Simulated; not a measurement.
# Timings for Ge2HF2: HF and r²SCAN

Ge2HF2 has 5 atoms, and is taken here with a charge of +1 and with spin multiplicity 1. A run at the r²SCAN-D4/def2-SVP level (97 basis functions) needed 1.4 s, on 2 threads of an Intel Xeon Platinum 8259CL (Cascade Lake).

Neighbour distances: Ge–Ge 2.57 Å, Ge–F 1.97 to 2.17 Å, F–H 0.95 Å. No bond of normal length joins HF and Ge2F, which come within 2.36 Å. Single points, run with an electronic-structure code. Hardware for each run: 2 threads of an Intel Xeon Platinum 8259CL (Cascade Lake).

| Method | Basis | Energy (hartree) | HOMO–LUMO gap (eV) | Wall time | Notes |
| --- | --- | --- | --- | --- | --- |
| r²SCAN-D4 | def2-SVP (97 functions) | −4353.23507 | 0.97 | 1.4 s | no search from other starts |
| HF | STO-3G (47 functions) | −4299.88294 | – | 0.50 s |  |

No cost ratio is given, since the runs differ in settings.

The r²SCAN-D4/def2-SVP run was launched with `dft run input.yaml --threads 2 --pin off --max-ram 4350MiB --events-out events.jsonl --progress --plain --runs-dir runs`.

Times are wall-clock times, each measured once on a shared host, where other jobs can slow it. The times of the program are those of a development build of December 2026. Unless noted, its times include a search for a lower state from other starts. The results hold for the settings shown, and need not be converged.
